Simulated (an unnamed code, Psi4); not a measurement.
# BH3O3 at 6 levels of theory: results, times and hardware

BH3O3 has 7 atoms, and is taken here with a charge of +1 and with spin multiplicity 2. A run at the CCSD(T)/def2-TZVPP level (166 basis functions) finished in 58 s in the unnamed code, on 4 threads of an Intel Xeon Platinum 8488C (Sapphire Rapids), building on an earlier run.

Neighbour distances: B–O 1.36 to 1.38 Å, O–H 0.96 Å. Single points, computed with the unnamed code. Settings: unrestricted; no search from other starts; started from an earlier run. Each one ran with 4 threads of an Intel Xeon Platinum 8488C (Sapphire Rapids).
- PBE-D4 (def2-TZVP, 142 functions): 2.4 s; energy −251.90454 hartree
- r²SCAN-D4 (def2-TZVP, 142 functions): 2.1 s; energy −252.05037 hartree
- PBE0-D4 (def2-TZVP, 142 functions): 1.8 s; energy −251.89313 hartree
- CCSD(T) (def2-TZVPP, 166 functions; 4 frozen orbitals): 58 s; energy −251.71018 hartree, correlation energy −0.80889 hartree

No ratio to PBE-D4/def2-TZVP is drawn for r²SCAN-D4/def2-TZVP, PBE0-D4/def2-TZVP or CCSD(T)/def2-TZVPP, because of different settings or a start from an earlier run.

Another geometry was used too. Neighbour distances: B–O 1.35 to 1.37 Å, O–H 0.96 Å. Single points, run with Psi4 1.11. Settings: def2-SVPD (113 functions); unrestricted. Each run used 1 thread of an Intel Xeon 6975P-C (Granite Rapids).
- HSE06 (also forces): energy −251.63470 hartree
- B2PLYP (4 frozen orbitals; density fitting for correlation): energy −251.66596 hartree

The CCSD(T)/def2-TZVPP run was launched with `dft run in.yaml --threads 4 --pin off --events-out ev --progress --plain --max-ram 3916MiB`.

Each time is the wall time of a single run on a host shared with other jobs, which makes it rough. The times of the unnamed code are those of a development build of December 2026. Results belong to these settings; their convergence is not shown here.
